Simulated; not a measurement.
# What PBE and PBE0 cost for C5H15InS

C5H15InS has 22 atoms, and is taken here as neutral and with spin multiplicity 3, which need not be its ground state. A run at the PBE0-D4/def2-TZVP level (332 basis functions) needed 1.9 min, on 4 threads of an Arm Neoverse V2. Every run below took under five minutes.

Neighbour distances: In–S 2.83 Å, In–C 2.20 to 2.21 Å, C–S 1.82 Å, C–H 1.11 Å. Single points, run with an electronic-structure code. Settings: def2-TZVP (332 functions); unrestricted; no search from other starts; core potential. Each one ran with 4 threads of an Arm Neoverse V2.
- PBE-D4 (started from an earlier run): 37 s; energy −787.33563 hartree
- r²SCAN-D4 (started from an earlier run): 85 s; energy −787.69694 hartree
- PBE0-D4: 1.9 min; energy −787.39301 hartree

No ratio to PBE-D4 is drawn for r²SCAN-D4 or PBE0-D4, because of different settings or a start from an earlier run.

The PBE0-D4 run was launched with `dft run in.yaml --threads 4 --pin off --events-out ev --progress --plain --max-ram 4787MiB`.

Times are wall-clock times, each measured once on a shared host, where other jobs can slow it. The program was a development build of December 2026, and later builds may differ in speed. Results belong to these settings; their convergence is not shown here.
